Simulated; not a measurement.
# The cost of calculations on C4H4FN3

C4H4FN3 (SMILES FCc1ncncn1) has 12 atoms, and is taken here as neutral and with spin multiplicity 1. A run at the CCSD(T)/def2-SVP level (132 basis functions) finished in 25 s, on 4 threads of an Arm Neoverse V1.

Neighbour distances: C–F 1.39 Å, C–N 1.34 to 1.35 Å, C–C 1.51 Å, C–H 1.11 Å. Single points, computed with an electronic-structure code. Each one ran with 4 threads of an Arm Neoverse V1.

| Method | Basis | Energy (hartree) | Correlation energy (hartree) | Wall time | Notes |
| --- | --- | --- | --- | --- | --- |
| MP2 | def2-TZVPP (304 functions) | −418.18873 | −1.45371 | 7.2 s | 8 frozen orbitals |
| CCSD(T) | def2-SVP (132 functions) | −417.49845 | −1.25068 | 25 s | 8 frozen orbitals |

No ratio is drawn from the two times, since the runs differ in settings.

Another geometry was used too. Neighbour distances: C–F 1.37 Å, C–N 1.32 to 1.33 Å, C–C 1.51 Å, C–H 1.08 to 1.09 Å. Single point, run with an electronic-structure code. Settings: def2-SVP (132 functions); no search from other starts. r²SCAN-D4 took 1.5 s on 4 threads of an Arm Neoverse V1. Result: energy −418.37437 hartree.

The CCSD(T)/def2-SVP run was launched with `dft run input.yaml --threads 4 --pin off --max-ram 7830MiB --events-out events.jsonl --progress --plain --runs-dir runs`.

Each time is the wall time of a single run on a host shared with other jobs, which makes it rough. The program was a development build of December 2026, and later builds may differ in speed. Unless noted, its times include a search for a lower state from other starts. The results hold for the settings shown, and need not be converged.
